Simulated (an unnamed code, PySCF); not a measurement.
# CH6ClGeN: results and run times by method

CH6ClGeN (SMILES C[NH][GeH2][Cl]) has 10 atoms, and is taken here as neutral and with spin multiplicity 1. A run at the CCSD(T)/def2-TZVPP level (236 basis functions) took 78 s in the unnamed code, on 4 threads of an Intel Xeon at 2.8 GHz.

Neighbour distances include: Ge–Cl 2.18 Å, Ge–N 1.81 Å, C–N 1.45 Å, Ge–H 1.53 Å. Single points, computed with the unnamed code. Hardware for each run: 4 threads of an Intel Xeon at 2.8 GHz.

| Method | Basis | Energy (hartree) | Correlation energy (hartree) | HOMO–LUMO gap (eV) | Dipole (D) | Wall time | Notes |
| --- | --- | --- | --- | --- | --- | --- | --- |
| LDA | def2-TZVPP (236 functions) | −2628.27184 | – | 5.07 | – | 1.0 s |  |
| BLYP-D4 | def2-TZVPP (236 functions) | −2633.78820 | – | 5.13 | – | 1.5 s |  |
| B97M-V | def2-TZVPP (236 functions) | −2633.25557 | – | 5.87 | – | 6.5 s |  |
| r²SCAN-D4 | def2-TZVPP (236 functions) | −2633.67538 | – | 5.80 | 2.06 | 3.2 s | also forces |
| HSE06-D4 | def2-TZVPP (236 functions) | −2633.23510 | – | 6.74 | – | 2.6 s |  |
| PBE0-D4 | def2-TZVPP (236 functions) | −2633.24828 | – | 7.52 | – | 2.3 s |  |
| ωB97X-V | def2-TZVPP (236 functions) | −2633.48450 | – | 12.06 | – | 5.5 s |  |
| B2PLYP | def2-TZVPP (236 functions) | −2633.18774 | – | – | – | 3.9 s | 16 frozen orbitals |
| MP2 | def2-QZVPP (453 functions) | −2631.98624 | −1.14702 | – | – | 16 s | 16 frozen orbitals |
| RPA@PBE | def2-TZVPP (236 functions) | −2632.08162 | −1.36473 | – | – | 3.6 s | 16 frozen orbitals |
| CCSD(T) | def2-TZVPP (236 functions) | −2631.69124 | −0.91178 | – | – | 78 s | 16 frozen orbitals |

On like hardware and at like settings, B2PLYP/def2-TZVPP took about 3.9 times as long as LDA/def2-TZVPP, RPA@PBE/def2-TZVPP about 3.6 times and CCSD(T)/def2-TZVPP about 78 times. No ratio to LDA/def2-TZVPP is drawn for r²SCAN-D4/def2-TZVPP or MP2/def2-QZVPP, since the runs differ in settings.

Neighbour distances include: Ge–Cl 2.18 Å, Ge–N 1.81 Å, C–N 1.45 Å, Ge–H 1.53 Å. Single points, computed with PySCF 2.14.0. Hardware for each run: 1 thread of an Intel Xeon at 2.7 GHz.

| Method | Basis | Energy (hartree) | Correlation energy (hartree) | HOMO–LUMO gap (eV) | Dipole (D) | Notes |
| --- | --- | --- | --- | --- | --- | --- |
| PBE | 6-31G (70 functions) | −2632.65230 | – | 4.97 | 2.60 | also forces |
| r²SCAN | aug-cc-pVDZ (163 functions) | −2633.60125 | – | 5.59 | 2.09 | also forces |
| PBE0 | 6-31G (70 functions) | −2632.76322 | – | 7.22 | 2.62 | also forces |
| CCSD(T) | def2-SVP (108 functions) | −2630.98300 | −0.73740 | – | – | 16 frozen orbitals |

The CCSD(T)/def2-TZVPP run was launched with `dft run in.yaml --threads 4 --pin off --events-out ev --progress --plain --max-ram 10444MiB`.

Each time is the wall time of a single run on a shared host, where other jobs can slow it. The unnamed code was a development build of December 2026, and later builds may differ in speed. Unless noted, its times include a search for a lower state from other starts. Results belong to these settings; their convergence is not shown here.
